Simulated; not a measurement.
# How long does PBE0 take for CrH2O4?

CrH2O4 has 7 atoms, and is taken here with a charge of +1 and with spin multiplicity 2. A run at the PBE0-D4/def2-TZVP level (181 basis functions) needed 14 s, on 4 threads of an Arm Neoverse V1, building on an earlier run. Every run below took under a minute.

Neighbour distances: Cr–O 1.56 to 1.75 Å, O–H 0.98 Å. Single points, run with an electronic-structure code. Settings: def2-TZVP (181 functions); unrestricted; no search from other starts; started from an earlier run. Hardware for each run: 4 threads of an Arm Neoverse V1.
- PBE-D4: 4.9 s; energy −1345.91527 hartree
- r²SCAN-D4: 26 s; energy −1346.24214 hartree
- PBE0-D4: 14 s; energy −1345.80180 hartree

No ratio to PBE-D4 is drawn for r²SCAN-D4 or PBE0-D4, because of a start from an earlier run.

The PBE0-D4 run was launched with `dft run in.yaml --threads 4 --pin off --events-out ev --progress --plain --max-ram 3916MiB`.

Times are wall-clock times, each measured once on a host shared with other jobs, which makes it rough. The program was a development build of December 2026, and later builds may differ in speed. Results belong to these settings; their convergence is not shown here.
